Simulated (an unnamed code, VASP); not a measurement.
CaPbCl6: results and run times by method

The system is a crystal of composition CaPbCl6. A relaxation of cell and atoms at the r²SCAN+rVV10 level (8 atoms, 4×4×4 k mesh) needed 73 s in the unnamed code, on 4 threads of an Arm Neoverse V1.

Starting cell: 8 atoms, space group R-3m, edges of 7.391 Å, angles of 110.7°, 37.04 Å³ per atom. Relaxation of cell and atoms, run with the unnamed code. Further output: fields on a grid. Settings: plane waves to 500 eV with PAW; a 4×4×4 k mesh; no spin polarisation. r²SCAN+rVV10 took 73 s on 4 threads of an Arm Neoverse V1. Result: relaxed volume 35.35 Å³/atom, gap 1.53 eV.

Another cell: 8 atoms, space group P-1, edges of 7.420, 7.208 and 7.069 Å, angles of 109.3°, 110.2° and 111.4°, 35.24 Å³ per atom. Single point with forces, stress and fields on a grid, computed with VASP 6.6.1. Settings: plane waves to 500 eV with PAW (Ca_sv, Cl, Pb_d); a 4×4×4 k mesh; no spin polarisation; PBEsol. Result: gap 1.50 eV, pressure 0.0 GPa, largest force 0.020 eV/Å.

The r²SCAN+rVV10 run was launched with:
    dft run input.yaml --threads 4 --pin off --max-ram 4608MiB --backend cpu --events-out ev --progress --plain --runs-dir out

Each time is the wall time of a single run on a shared host, where other jobs can slow it. The times of the unnamed code are those of a development build of December 2026. Gaps are read on the k mesh, which can miss the band edges. The results hold for the settings shown, and need not be converged.
